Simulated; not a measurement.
# Si2NH5Cl: results and run times by method

Si2NH5Cl (SMILES [SiH2]N[SiH2]Cl) has 9 atoms, and is taken here as neutral and with spin multiplicity 2. A run at the CCSD(T)/def2-TZVPP level (227 basis functions) took 2.4 min, on 4 threads of an Intel Xeon 6975P-C (Granite Rapids). Every run below took under five minutes.

Neighbour distances: Si–Cl 2.06 Å, Si–N 1.71 to 1.74 Å, Si–H 1.48 to 1.49 Å, N–H 1.01 Å. Single points, run with an electronic-structure code. Settings: unrestricted. Each run used 4 threads of an Intel Xeon 6975P-C (Granite Rapids).

| Method | Basis | Energy (hartree) | Correlation energy (hartree) | Dipole (D) | Wall time | Notes |
| --- | --- | --- | --- | --- | --- | --- |
| LDA | def2-TZVPP (227 functions) | −1092.76008 | – | – | 0.95 s |  |
| BLYP-D4 | def2-TZVPP (227 functions) | −1097.03690 | – | – | 1.6 s |  |
| B97M-V | def2-TZVPP (227 functions) | −1096.77456 | – | – | 4.9 s |  |
| r²SCAN-D4 | def2-TZVPP (227 functions) | −1096.94234 | – | 1.65 | 3.4 s | also forces |
| HSE06-D4 | def2-TZVPP (227 functions) | −1096.57314 | – | – | 3.3 s |  |
| LC-ωPBE | def2-TZVPP (227 functions) | −1096.71131 | – | – | 2.2 s |  |
| PBE0-D4 | def2-TZVPP (227 functions) | −1096.59758 | – | – | 2.8 s |  |
| PBE-QIDH | def2-TZVPP (227 functions) | −1096.33114 | – | – | 3.5 s | 16 frozen orbitals |
| MP2 | def2-QZVPP (417 functions) | −1095.56817 | −0.67733 | – | 14 s | 16 frozen orbitals |
| RPA@PBE | def2-TZVPP (227 functions) | −1095.89643 | −1.09799 | – | 4.0 s | 16 frozen orbitals |
| CCSD(T) | def2-TZVPP (227 functions) | −1095.56144 | −0.70482 | – | 2.4 min | 16 frozen orbitals |

No ratio to LDA/def2-TZVPP is drawn for the higher levels, because of different settings or searches for a lower state.

The CCSD(T)/def2-TZVPP run was launched with `dft run in.yaml --threads 4 --pin off --events-out ev --progress --plain --max-ram 10444MiB`.

Each time is the wall time of a single run on a host shared with other jobs, which makes it rough. The times of the program are those of a development build of December 2026. Unless noted, its times include a search for a lower state from other starts. Results belong to these settings; their convergence is not shown here.
